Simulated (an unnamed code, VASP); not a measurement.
# How long does r²SCAN take for Re12F?

The system is a supercell of composition Re12F. A relaxation of the atoms at the r²SCAN level (13 atoms, 2×2×2 k mesh) took 82 s in the unnamed code, on 2 threads of an Arm Neoverse V2.

Starting cell: 13 atoms, edges of 5.520, 8.280 and 4.457 Å, angles of 90°, 90° and 120°, 13.57 Å³ per atom. Relaxation of the atoms, run with the unnamed code. Settings: plane waves to 500 eV with PAW; a 2×2×2 k mesh; no spin polarisation. r²SCAN took 82 s on 2 threads of an Arm Neoverse V2. Result: no gap.

Starting cell: 13 atoms, edges of 5.520, 8.280 and 4.457 Å, angles of 90°, 90° and 120°, 13.57 Å³ per atom. Its atoms' positions may differ from those above. Relaxation of the atoms, computed with VASP 6.6.1. Settings: plane waves to 520 eV with PAW (F, Re); a 3×2×3 k mesh; no spin polarisation; PBEsol. Result: no gap.

The r²SCAN run was launched with `dft run input.yaml --threads 2 --pin off --max-ram 5120MiB --backend cpu --events-out ev --progress --plain --runs-dir out`.

Each time is the wall time of a single run on a shared host, where other jobs can slow it. The unnamed code was a development build of December 2026, and later builds may differ in speed. The 2×2×2 and 3×2×3 meshes are coarse, and a denser one would cost more. Results belong to these settings; their convergence is not shown here.
